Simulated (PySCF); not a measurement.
# C4H3ClN2Se: results and run times by method

C4H3ClN2Se (SMILES C=Cc1n[se]nc1Cl) has 11 atoms, and is taken here as neutral and with spin multiplicity 1. A TDDFT calculation at the PBE0/def2-SVPD level (212 basis functions) finished in 35 s in PySCF, on 1 thread of an Arm Neoverse V2. Every run below took under a minute.

Neighbour distances include: N–Se 1.76 to 1.77 Å, C–Cl 1.70 Å, C–N 1.30 to 1.31 Å, C–C 1.33 to 1.45 Å. TDDFT calculations with polarisability, run with PySCF 2.14.0 (with in-house routines). Settings: density fitting. Hardware for each run: 1 thread of an Arm Neoverse V2.
- OLYP (def2-SVP, 149 functions; 6 singlets and 5 triplets; also fields on a grid): 27 s; lowest singlet excitation 4.01 eV, HOMO–LUMO gap 3.22 eV
- PBE0 (def2-SVPD, 212 functions; 6 singlets and 2 triplets): 35 s; lowest singlet excitation 4.26 eV, HOMO–LUMO gap 4.84 eV

No cost ratio is given, since the runs differ in settings.

Each time is the wall time of a single run on a host shared with other jobs, which makes it rough. Results belong to these settings; their convergence is not shown here.
